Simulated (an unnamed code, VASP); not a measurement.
# CsGaH4: results and run times by method

The system is a periodic cell of composition CsGaH4. A relaxation of cell and atoms at the r²SCAN+rVV10 level (6 atoms, 6×6×6 k mesh) needed 67 min in VASP, with 1 MPI rank on an AMD EPYC (Zen 3).

Starting cell: 6 atoms, edges of 5.812 Å, angles of 121.7°, 121.7° and 87.1°, 22.51 Å³ per atom. Relaxation of cell and atoms, run with VASP 6.6.1. Settings: plane waves to 550 eV with PAW (Cs_sv, Ga_d, H); a 6×6×6 k mesh; no spin polarisation. r²SCAN+rVV10 took 67 min with 1 MPI rank on an AMD EPYC (Zen 3). Result: relaxed volume 22.74 Å³/atom, gap 5.25 eV.

The time of r²SCAN+rVV10 includes a first relaxation with PBE, which took 21 min.

Starting cell: 6 atoms, space group P1, edges of 5.726, 5.912 and 5.856 Å, angles of 122°, 121° and 86.9°, 22.92 Å³ per atom. Relaxation of cell and atoms, computed with the unnamed code. Settings: plane waves to 420 eV with PAW; a 4×4×4 k mesh; no spin polarisation. PBEsol result: relaxed volume 23.10 Å³/atom, gap 4.81 eV.

Each step of the r²SCAN+rVV10 run was launched with `mpirun -np 1 vasp_std > vasp.out`.

Each time is the wall time of a single run on a shared host, where other jobs can slow it. The unnamed code was a development build of December 2026. Gaps are read on the k mesh, which can miss the band edges. The results hold for the settings shown, and need not be converged.
